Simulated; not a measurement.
# Timings for C4Ti: PBE and PBE0

C4Ti has 5 atoms, and is taken here with a charge of +1 and with spin multiplicity 2. A run at the PBE0-D4/def2-TZVP level (169 basis functions) took 7.5 s, on 4 threads of an Arm Neoverse V2, building on an earlier run.

Neighbour distances: Ti–C 1.99 to 2.17 Å, C–C 1.28 to 1.36 Å. Single points, run with an electronic-structure code. Settings: def2-TZVP (169 functions); unrestricted; no search from other starts; started from an earlier run. Each one ran with 4 threads of an Arm Neoverse V2.
- PBE-D4: 2.8 s; energy −1001.04800 hartree
- PBE0-D4: 7.5 s; energy −1001.05086 hartree

No ratio is drawn from the two times, because of a start from an earlier run.

The PBE0-D4 run was launched with `dft run in.yaml --threads 4 --pin off --events-out ev --progress --plain --max-ram 4787MiB`.

Times are wall-clock times, each measured once on a shared host, where other jobs can slow it. The program was a development build of December 2026, and later builds may differ in speed. The results hold for the settings shown, and need not be converged.
